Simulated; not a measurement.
# What PBE and r²SCAN cost for Sr3La4O9

The system is a crystal of composition Sr3La4O9. A run at the r²SCAN level (16 atoms, 4×4×4 k mesh) needed 2.1 min, on 1 thread of an Arm Neoverse V1. Every run below took under five minutes.

Cell: 16 atoms, space group R3, edges of 9.669 Å, angles of 37.6°, 18.84 Å³ per atom. Single points with forces, stress, populations and field gradients, computed with an electronic-structure code. Settings: a 4×4×4 k mesh; no spin polarisation. Each one ran with 1 thread of an Arm Neoverse V1.

| Method | Basis | Gap (eV) | Pressure (GPa) | Largest force (eV/Å) | Wall time |
| --- | --- | --- | --- | --- | --- |
| PBE | PAW, 420 eV | 3.07 | 0.2 | 0.084 | 55 s |
| r²SCAN | PAW, 500 eV | 3.48 | −1.1 | 0.122 | 2.1 min |

No ratio is drawn from the two times, since the runs differ in settings.

The r²SCAN run was launched with `dft run input.yaml --threads 1 --pin off --max-ram 2560MiB --backend cpu --events-out ev --progress --plain --runs-dir out`.

Times are wall-clock times, each measured once on a host shared with other jobs, which makes it rough. The program was a development build of December 2026, and later builds may differ in speed. Gaps are read on the k mesh, which can miss the band edges. Results belong to these settings; their convergence is not shown here.
